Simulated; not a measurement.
LiHf8O16 at 3 levels of theory: results, times and hardware

The system is a supercell of composition LiHf8O16 with a charge of −1 per cell. A run at the HSE06 level (25 atoms, 1×1×1 shifted k mesh) finished in 8.6 s, on one NVIDIA H100 GPU and 2 threads of an AMD EPYC 7R13 (Zen 3), building on an earlier run. Every run below took under ten seconds.

Cell: 25 atoms, edges of 7.192, 7.352 and 7.330 Å, angles of 58.7°, 60.8° and 60.5°, 10.95 Å³ per atom. Single points with forces, run with an electronic-structure code. Settings: a 1×1×1 shifted k mesh; no spin polarisation. Hardware for each run: one NVIDIA H100 GPU and 2 threads of an AMD EPYC 7R13 (Zen 3).

Method  Basis                         Gap (eV)  Largest force (eV/Å)  Wall time  Notes
PBE     PAW (an earlier set), 550 eV  1.13      0.031                 2.3 s
r²SCAN  PAW (an earlier set), 500 eV  1.32      0.191                 2.8 s
HSE06   PAW (an earlier set), 420 eV  1.98      0.273                 8.6 s      started from an earlier run; also populations and analysis of states

No ratio to PBE is drawn for r²SCAN or HSE06, since the runs differ in settings. At one k point in this cell, the results of HSE06 may be off.

Each time is the wall time of a single run on a shared host, where other jobs can slow it. Other jobs may have used the GPU too. The program was a development build of December 2026, and later builds may differ in speed. Gaps lie between the cell's highest filled and lowest empty level on the k mesh. The 1×1×1 mesh is coarse, and a denser one would cost more. Results belong to these settings; their convergence is not shown here.
